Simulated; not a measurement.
# Timings for AlSiH3SeF: HF and r²SCAN

AlSiH3SeF (SMILES [F][AlH-]([SiH2+])[Se]) has 7 atoms, and is taken here as neutral and with spin multiplicity 2. A run at the r²SCAN-D4/def2-SVP level (97 basis functions) finished in 5.1 s, on 2 threads of an Arm Neoverse V2. Every run below took under ten seconds.

Neighbour distances include: Al–Se 2.33 Å, Al–Si 2.52 Å, Al–F 1.67 Å, Si–H 1.48 Å. Single points, computed with an electronic-structure code. Settings: unrestricted. Each run used 2 threads of an Arm Neoverse V2.

| Method | Basis | Energy (hartree) | Wall time | Notes |
| --- | --- | --- | --- | --- |
| r²SCAN-D4 | def2-SVP (97 functions) | −3034.48807 | 5.1 s | no search from other starts |
| HF | STO-3G (44 functions) | −2997.96067 | 1.7 s |  |

No ratio is drawn from the two times, since the runs differ in settings.

The r²SCAN-D4/def2-SVP run was launched with `dft run input.yaml --threads 2 --pin off --max-ram 4350MiB --events-out events.jsonl --progress --plain --runs-dir runs`.

Times are wall-clock times, each measured once on a shared host, where other jobs can slow it. The program was a development build of December 2026, and later builds may differ in speed. Unless noted, its times include a search for a lower state from other starts. Results belong to these settings; their convergence is not shown here.
